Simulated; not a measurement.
Timings for InHO2: PBE, CCSD(T) and more

InHO2 has 4 atoms, and is taken here as neutral and with spin multiplicity 1. A run at the CCSD(T)/def2-TZVPP level (126 basis functions) took 19 s, on 2 threads of an Arm Neoverse V2, building on an earlier run. Every run below took under a minute.

Neighbour distances: In–O 2.11 to 2.49 Å, O–O 1.46 Å, O–H 0.96 Å. Single points, computed with an electronic-structure code. Settings: no search from other starts; core potential; started from an earlier run. Each run used 2 threads of an Arm Neoverse V2.

Method     Basis                       Energy (hartree)  Correlation energy (hartree)  HOMO–LUMO gap (eV)  Wall time  Notes
LDA        def2-TZVP (118 functions)   −339.81378        –                             3.02                0.70 s
PBE-D4     def2-TZVP (118 functions)   −341.05394        –                             3.01                1.2 s
B97M-V     def2-TZVP (118 functions)   −341.14659        –                             3.32                4.3 s
r²SCAN-D4  def2-TZVP (118 functions)   −341.19128        –                             3.48                2.4 s
HF         def2-TZVP (118 functions)   −339.51046        –                             9.82                0.65 s
B3LYP-D4   def2-TZVP (118 functions)   −341.26862        –                             4.62                1.6 s
HSE06-D4   def2-TZVP (118 functions)   −341.02569        –                             4.33                1.6 s
ωB97X-V    def2-TZVP (118 functions)   −341.11316        –                             9.09                3.8 s
PBE-QIDH   def2-TZVP (118 functions)   −340.79481        –                             –                   2.8 s      6 frozen orbitals
MP2        def2-TZVP (118 functions)   −340.26110        −0.75062                      –                   1.2 s      6 frozen orbitals
RPA@PBE    def2-TZVP (118 functions)   −340.55951        −1.09981                      –                   2.7 s      6 frozen orbitals
CCSD(T)    def2-TZVPP (126 functions)  −340.29029        −0.77827                      –                   19 s       6 frozen orbitals

No ratio to PBE-D4/def2-TZVP is drawn for the higher levels, because of different settings or a start from an earlier run.

The CCSD(T)/def2-TZVPP run was launched with:
    dft run in.yaml --threads 2 --pin off --events-out ev --progress --plain --max-ram 4352MiB

Times are wall-clock times, each measured once on a shared host, where other jobs can slow it. The program was a development build of December 2026, and later builds may differ in speed. Results belong to these settings; their convergence is not shown here.
